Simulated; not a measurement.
# How long does PBE0 take for CH2F2Si2?

CH2F2Si2 (SMILES F[SiH](F)C=[Si]) has 7 atoms, and is taken here as neutral and with spin multiplicity 3, which need not be its ground state. A run at the PBE0/def2-TZVPD level (221 basis functions) took 41 s, on 1 thread of an AMD EPYC 9R45 (Zen 5). Every run below took under a minute.

Neighbour distances: Si–F 1.62 to 1.65 Å, Si–C 1.73 to 1.81 Å, Si–H 1.48 Å, C–H 1.10 Å. Single point, run with an electronic-structure code. Settings: def2-TZVPD (221 functions); unrestricted. PBE0 took 41 s on 1 thread of an AMD EPYC 9R45 (Zen 5). Result: energy −817.59484 hartree.

Another geometry was used too. Neighbour distances: Si–F 1.61 to 1.62 Å, Si–C 1.78 to 1.84 Å, Si–H 1.45 Å, C–H 1.08 Å. Single point, computed with an electronic-structure code. Settings: def2-SVP (88 functions); unrestricted; no search from other starts. r²SCAN-D4 took 3.6 s on 1 thread of an AMD EPYC 9R45 (Zen 5). Result: energy −817.42854 hartree.

The PBE0/def2-TZVPD run was launched with `dft run input.yaml --threads 1 --pin off --max-ram 2610MiB --events-out events.jsonl --progress --plain --runs-dir runs`.

Times are wall-clock times, each measured once on a host shared with other jobs, which makes it rough. The program was a development build of December 2026, and later builds may differ in speed. Unless noted, its times include a search for a lower state from other starts. Results belong to these settings; their convergence is not shown here.
